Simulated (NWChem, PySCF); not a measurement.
C4H3S: results and run times by method

C4H3S (SMILES C=[C]C=C=S) has 8 atoms, and is taken here as neutral and with spin multiplicity 2. A run at the B3LYP/6-31G* level (85 basis functions) took 1.8 min in NWChem, on 1 thread of an Intel Xeon Platinum 8259CL (Cascade Lake).

Neighbour distances: C–S 1.56 Å, C–C 1.29 to 1.35 Å, C–H 1.08 to 1.09 Å. Single points with forces, run with NWChem 7.3.0. Settings: unrestricted. Each run used 1 thread of an Intel Xeon Platinum 8259CL (Cascade Lake).

Method  Basis                  Energy (hartree)  Dipole (D)  Wall time  Notes
HF      3-21G (55 functions)   −547.79768        2.15        14 s
B3LYP   6-31G* (85 functions)  −552.28393        1.30        1.8 min    Cartesian functions

No ratio is drawn from the two times, since the runs differ in settings. ⟨S²⟩ of the unrestricted determinant reaches 1.26, against 0.75 for a pure spin state.

The geometry is the same as above. Single point, computed with PySCF 2.14.0. Settings: 6-311++G(2d,2p) (173 functions); unrestricted BLYP. Result: energy −552.29238 hartree, dipole 0.94 D.

The B3LYP/6-31G* run was launched with:
    nwchem c4h3s.nw > c4h3s.out

Each time is the wall time of a single run on a host shared with other jobs, which makes it rough. The results hold for the settings shown, and need not be converged.
